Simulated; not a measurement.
# RhCl3 at 2 levels of theory: results, times and hardware

The system is a crystal of composition RhCl3. A relaxation of cell and atoms at the r²SCAN level (4 atoms, 4×4×4 k mesh) took 29 s, on 1 thread of a virtual AMD Turin (Zen 5). Every run below took under a minute.

Starting cell: 4 atoms, space group Pm-3m, edges of 4.613 Å, angles of 90°, 24.54 Å³ per atom. Relaxations of cell and atoms, computed with an electronic-structure code. Further output: populations. Settings: a 4×4×4 k mesh; spin-polarised.
- PBE (plane waves to 420 eV with PAW): 18 s on 1 thread of an Arm Neoverse V1; relaxed volume 27.12 Å³/atom, no gap, net moment 1.23 μB
- r²SCAN (plane waves to 500 eV with PAW): 29 s on 1 thread of a virtual AMD Turin (Zen 5); relaxed volume 26.61 Å³/atom, no gap, net moment 1.19 μB

No ratio is drawn from the two times, since the runs differ in hardware and settings.

The r²SCAN run was launched with `dft run input.yaml --threads 1 --pin off --max-ram 3072MiB --backend cpu --events-out ev --progress --plain --runs-dir out`.

Times are wall-clock times, each measured once on a shared host, where other jobs can slow it. The program was a development build of December 2026, and later builds may differ in speed. Some runs may not have reached the lowest state. Results belong to these settings; their convergence is not shown here.
